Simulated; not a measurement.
InNH2OCl at 4 levels of theory: results, times and hardware

InNH2OCl (SMILES [NH-][In]([OH])[Cl]) has 6 atoms, and is taken here with a charge of −1 and with spin multiplicity 1. A run at the CCSD(T)/def2-SVPD level (118 basis functions) took 20 s, on 2 threads of an Arm Neoverse V1. Every run below took under a minute.

Neighbour distances include: In–Cl 2.56 Å, In–O 2.07 Å, In–N 1.99 Å, O–H 0.97 Å. Single points, run with an electronic-structure code. Settings: core potential. Each one ran with 2 threads of an Arm Neoverse V1.

Method   Basis                        Energy (hartree)  Correlation energy (hartree)  HOMO–LUMO gap (eV)  Wall time  Notes
PBE0     def2-TZVPD (197 functions)   −781.38586        –                             3.94                6.6 s      also forces
MP2      def2-TZVPPD (218 functions)  −780.28543        −0.97210                      –                   6.0 s      11 frozen orbitals
CCSD(T)  def2-SVPD (118 functions)    −779.70298        −0.70010                      –                   20 s       11 frozen orbitals

No ratio to PBE0/def2-TZVPD is drawn for MP2/def2-TZVPPD or CCSD(T)/def2-SVPD, since the runs differ in settings.

Another geometry was used too. Neighbour distances include: In–Cl 2.48 Å, In–O 2.04 Å, In–N 1.97 Å, O–H 0.96 Å. Single point, computed with an electronic-structure code. Settings: def2-SVPD (118 functions); no search from other starts; core potential. r²SCAN-D4 took 2.1 s on 2 threads of an Arm Neoverse V1. Result: energy −781.35222 hartree.

The CCSD(T)/def2-SVPD run was launched with:
    dft run input.yaml --threads 2 --pin off --max-ram 4350MiB --events-out events.jsonl --progress --plain --runs-dir runs

Times are wall-clock times, each measured once on a host shared with other jobs, which makes it rough. The times of the program are those of a development build of December 2026. Unless noted, its times include a search for a lower state from other starts. Results belong to these settings; their convergence is not shown here.
